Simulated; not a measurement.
The cost of calculations on Zr3

Zr3 has 3 atoms, and is taken here as neutral and with spin multiplicity 3, which need not be its ground state. A run at the RPA@PBE/def2-TZVP level (120 basis functions) took 64 s, on 2 threads of an Intel Xeon Platinum 8259CL (Cascade Lake).

Neighbour distances: Zr–Zr 2.62 to 2.68 Å. Single points, computed with an electronic-structure code. Settings: def2-TZVPD (120 functions); unrestricted; no search from other starts; core potential. Hardware for each run: 4 threads of an Arm Neoverse V1.

Method     Energy (hartree)  Wall time  Notes
PBE-D4     −140.98446        17 s       started from an earlier run
r²SCAN-D4  −140.97271        22 s       started from an earlier run
PBE0-D4    −140.86730        20 s

No ratio to PBE-D4 is drawn for r²SCAN-D4 or PBE0-D4, because of different settings or a start from an earlier run. ⟨S²⟩ of the unrestricted determinant reaches 3.04, against 2.00 for a pure spin state.

Another geometry was used too. Neighbour distances: Zr–Zr 2.69 Å. Single point, computed with an electronic-structure code. Settings: def2-TZVP (120 functions); unrestricted; no search from other starts; core potential. RPA@PBE (no frozen orbitals) took 64 s on 2 threads of an Intel Xeon Platinum 8259CL (Cascade Lake). Result: energy −140.57945 hartree, correlation energy −1.39330 hartree.

⟨S²⟩ of the unrestricted determinant reaches 2.23, against 2.00 for a pure spin state.

The RPA@PBE/def2-TZVP run was launched with:
    dft run in.yaml --threads 2 --pin off --events-out ev --progress --plain --max-ram 4352MiB

Each time is the wall time of a single run on a host shared with other jobs, which makes it rough. The program was a development build of December 2026, and later builds may differ in speed. Results belong to these settings; their convergence is not shown here.
